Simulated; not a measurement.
# C48H30: results and run times by method

The system is a wire of composition C48H30. A run at the HSE06 level (78 atoms, 1×1×4 k mesh) took 26 s, on one NVIDIA GB200 GPU and 8 threads of an Arm Neoverse V2. Every run below took under a minute.

Cell: 78 atoms, edges of 21.000, 21.000 and 3.554 Å, angles of 90°. Single point with forces, populations and analysis of states, run with an electronic-structure code. Settings: plane waves to 420 eV with PAW; a 1×1×4 k mesh; no spin polarisation. HSE06 took 26 s on one NVIDIA GB200 GPU and 8 threads of an Arm Neoverse V2. Result: gap 3.81 eV, largest force 0.530 eV/Å.

The forces show that the atoms are well away from equilibrium.

Starting cell: 78 atoms, edges of 21.000, 21.000 and 3.554 Å, angles of 90°. Its atoms' positions may differ from those above. Relaxation of the atoms, run with an electronic-structure code. Further output: populations. Settings: plane waves to 420 eV with PAW; a 1×1×6 k mesh; no spin polarisation. PBEsol took 6.7 s on one NVIDIA GB200 GPU and 8 threads of an Arm Neoverse V2. Result: gap 2.97 eV.

The HSE06 run was launched with `dft run in.yaml --threads 8 --pin off --max-ram 118750MiB --runs-dir r --events-out ev --progress --plain --backend cuda --devices 0, --max-vram 170GiB`.

Each time is the wall time of a single run on a shared host, where other jobs can slow it. Other jobs may have used the GPU too. The program was a development build of December 2026, and later builds may differ in speed. Gaps lie between the cell's highest filled and lowest empty level on the k mesh. Results belong to these settings; their convergence is not shown here.
